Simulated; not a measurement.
# Timings for Cs5: PBE, PBE0 and more

Cs5 has 5 atoms, and is taken here as neutral and with spin multiplicity 2. A run at the PBE0/def2-TZVPD level (160 basis functions) finished in 15 s, on 4 threads of an Arm Neoverse V1, building on an earlier run. Every run below took under a minute.

Neighbour distances: Cs–Cs 4.99 to 5.82 Å. Single points, run with an electronic-structure code. Settings: def2-TZVPD (160 functions); unrestricted; no search from other starts; core potential; started from an earlier run. Hardware for each run: 4 threads of an Arm Neoverse V1.
- PBE: 10 s; energy −100.79735 hartree
- r²SCAN: 49 s; energy −100.79371 hartree
- PBE0: 15 s; energy −100.75539 hartree

No ratio to PBE is drawn for r²SCAN or PBE0, because of a start from an earlier run. ⟨S²⟩ of the unrestricted determinant reaches 1.26, against 0.75 for a pure spin state.

The PBE0 run was launched with `dft run in.yaml --threads 4 --pin off --events-out ev --progress --plain --max-ram 3916MiB`.

Each time is the wall time of a single run on a host shared with other jobs, which makes it rough. The times of the program are those of a development build of December 2026. The results hold for the settings shown, and need not be converged.
